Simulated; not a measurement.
How long does B2PLYP take for C7H6O?

C7H6O has 14 atoms, and is taken here with a charge of −1 and with spin multiplicity 2. A run at the B2PLYP/def2-TZVPPD level took 60 s, on 8 threads of an Intel Xeon at 2.5 GHz (Skylake/Cascade Lake).

Neighbour distances: C–O 1.26 Å, C–C 1.37 to 1.44 Å, C–H 1.08 to 1.09 Å. Single points, run with an electronic-structure code. Settings: def2-TZVPPD; unrestricted. Each run used 8 threads of an Intel Xeon at 2.5 GHz (Skylake/Cascade Lake).

Method     Energy (hartree)  Wall time  Notes
LDA        −342.69860        19 s
PBE-D4     −345.30673        20 s
r²SCAN-D4  −345.52915        22 s
B3LYP-D4   −345.74932        23 s
PBE0-D4    −345.32150        22 s
ωB97M-V    −345.58032        91 s
B2PLYP     −345.42608        60 s       8 frozen orbitals

No ratio to PBE-D4 is drawn for the higher levels, because of searches for a lower state.

The B2PLYP run was launched with:
    dft run input.yaml --threads 8 --pin off --max-ram 22528MiB --backend cpu --events-out ev --progress --plain --runs-dir out

Each time is the wall time of a single run on a host shared with other jobs, which makes it rough. The times of the program are those of a development build of December 2026. Unless noted, its times include a search for a lower state from other starts. The results hold for the settings shown, and need not be converged.
